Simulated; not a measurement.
# How long does r²SCAN take for CH2OSi2?

CH2OSi2 (SMILES O=[Si]=C[SiH]) has 6 atoms, and is taken here as neutral and with spin multiplicity 1. A run at the r²SCAN-D4/def2-SVP level (74 basis functions) took 0.95 s, on 1 thread of an Intel Xeon 6975P-C (Granite Rapids).

Neighbour distances: Si–O 1.50 Å, Si–C 1.76 to 1.89 Å, Si–H 1.51 Å, C–H 1.09 Å. Single points, run with an electronic-structure code. Each run used 1 thread of an Intel Xeon 6975P-C (Granite Rapids).

| Method | Basis | Energy (hartree) | Wall time | Notes |
| --- | --- | --- | --- | --- |
| r²SCAN-D4 | def2-SVP (74 functions) | −693.03492 | 0.95 s | no search from other starts |
| HF | STO-3G (30 functions) | −683.38605 | 0.12 s |  |

No ratio is drawn from the two times, since the runs differ in settings.

The r²SCAN-D4/def2-SVP run was launched with `dft run input.yaml --threads 1 --pin off --max-ram 2610MiB --events-out events.jsonl --progress --plain --runs-dir runs`.

Each time is the wall time of a single run on a host shared with other jobs, which makes it rough. The program was a development build of December 2026, and later builds may differ in speed. Unless noted, its times include a search for a lower state from other starts. The results hold for the settings shown, and need not be converged.
